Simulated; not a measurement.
# How long does CCSD(T) take for CH4BFSi?

CH4BFSi has 8 atoms, and is taken here as neutral and with spin multiplicity 1. A run at the CCSD(T)/def2-SVP level (80 basis functions) took 3.6 s, on 1 thread of an Arm Neoverse V2. Every run below took under ten seconds.

Neighbour distances include: Si–F 1.63 Å, Si–C 1.84 Å, B–C 1.38 Å, Si–H 1.49 Å. Single points, computed with an electronic-structure code. Settings: def2-SVP (80 functions). Each one ran with 1 thread of an Arm Neoverse V2.
- PBE: 1.5 s; energy −454.12601 hartree
- HF: 0.54 s; energy −453.03570 hartree
- B3LYP: 1.8 s; energy −454.50183 hartree
- ωB97M-V: 6.9 s; energy −454.39100 hartree
- MP2 (8 frozen orbitals): 0.68 s; energy −453.52758 hartree, correlation energy −0.49188 hartree
- CCSD(T) (8 frozen orbitals): 3.6 s; energy −453.57992 hartree, correlation energy −0.54421 hartree

At the same numerical settings on the same kind of machine, ωB97M-V took about 4.6 times as long as PBE. No ratio to PBE is drawn for MP2 or CCSD(T), because of different settings or a very short run. MP2 gives 90 % of the correlation energy of CCSD(T).

The CCSD(T) run was launched with `dft run in.yaml --threads 1 --pin off --max-ram 3480MiB --events-out events.jsonl --progress --plain --runs-dir runs`.

Each time is the wall time of a single run on a host shared with other jobs, which makes it rough. The times of the program are those of a development build of December 2026. Unless noted, its times include a search for a lower state from other starts. The results hold for the settings shown, and need not be converged.
